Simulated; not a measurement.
How long does CCSD(T) take for H3SCl?

H3SCl (SMILES Cl.S) has 5 atoms, and is taken here as neutral and with spin multiplicity 1. A run at the CCSD(T)/def2-TZVPPD level (153 basis functions) finished in 8.0 s, on 2 threads of an Arm Neoverse V2. Every run below took under ten seconds.

Neighbour distances: Cl–H 1.30 Å, S–H 1.34 Å. No bond of normal length joins HCl and H2S, which come within 2.35 Å. Single points, computed with an electronic-structure code. Each run used 2 threads of an Arm Neoverse V2.

Method     Basis                        Energy (hartree)  Correlation energy (hartree)  Wall time  Notes
BLYP-D4    def2-TZVPPD (153 functions)  −860.22563        –                             1.1 s
PBE-D4     def2-TZVPPD (153 functions)  −859.86723        –                             0.90 s
B97M-V     def2-TZVPPD (153 functions)  −860.00802        –                             4.1 s
r²SCAN-D4  def2-TZVPPD (153 functions)  −860.16889        –                             2.4 s
HF         STO-3G (21 functions)        −849.45510        –                             0.05 s
B3LYP-D4   def2-TZVPPD (153 functions)  −860.27343        –                             1.4 s
HSE06-D4   def2-TZVPPD (153 functions)  −859.92215        –                             1.3 s
ωB97M-V    def2-TZVPPD (153 functions)  −860.17177        –                             4.3 s
B2PLYP     def2-TZVPPD (153 functions)  −859.97028        –                             1.9 s      10 frozen orbitals
MP2        def2-QZVPPD (257 functions)  −859.26914        −0.43721                      3.9 s      10 frozen orbitals
CCSD(T)    def2-TZVPPD (153 functions)  −859.27210        −0.46347                      8.0 s      10 frozen orbitals

With matching settings and hardware, ωB97M-V/def2-TZVPPD took about 3.7 times as long as BLYP-D4/def2-TZVPPD, B2PLYP/def2-TZVPPD about 1.7 times and CCSD(T)/def2-TZVPPD about 7.0 times. No ratio to BLYP-D4/def2-TZVPPD is drawn for MP2/def2-QZVPPD, since the runs differ in settings.

The CCSD(T)/def2-TZVPPD run was launched with:
    dft run in.yaml --threads 2 --pin off --events-out ev --progress --plain --max-ram 5222MiB

Each time is the wall time of a single run on a host shared with other jobs, which makes it rough. The times of the program are those of a development build of December 2026. Unless noted, its times include a search for a lower state from other starts. The results hold for the settings shown, and need not be converged.
